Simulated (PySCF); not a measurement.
# How long does HSE06 take for CsSO2?

CsSO2 has 4 atoms, and is taken here with a charge of +1 and with spin multiplicity 1. A run at the HSE06/def2-TZVP level (128 basis functions) finished in 9.2 s in PySCF, on 1 thread of an Arm Neoverse N1. Every run below took under a minute.

Neighbour distances: Cs–S 3.85 Å, Cs–O 3.28 to 3.31 Å, S–O 1.46 Å. Single points, run with PySCF 2.14.0 (with in-house routines). Settings: def2-TZVP (128 functions); density fitting; core potential. Hardware for each run: 1 thread of an Arm Neoverse N1.

| Method | Energy (hartree) | HOMO–LUMO gap (eV) | Wall time |
| --- | --- | --- | --- |
| BLYP-D3(BJ) | −568.69256 | 3.72 | 8.4 s |
| BP86-D3(BJ) | −568.82231 | 3.72 | 8.4 s |
| TPSS-D3(BJ) | −568.77687 | 3.84 | 14 s |
| HF | −567.03750 | 13.82 | 1.4 s |
| CAM-B3LYP-D3(BJ) | −568.65573 | 8.84 | 5.1 s |
| HSE06 | −568.45169 | 5.37 | 9.2 s |
| PBE0-D3(BJ) | −568.42430 | 6.17 | 4.4 s |

On like hardware and at like settings, PBE0-D3(BJ) took about 0.53 times as long as BLYP-D3(BJ). A ratio under one can come from fewer iterations or a quieter host. No ratio to BLYP-D3(BJ) is drawn for TPSS-D3(BJ), since the runs differ in settings.

Times are wall-clock times, each measured once on a shared host, where other jobs can slow it. Results belong to these settings; their convergence is not shown here.
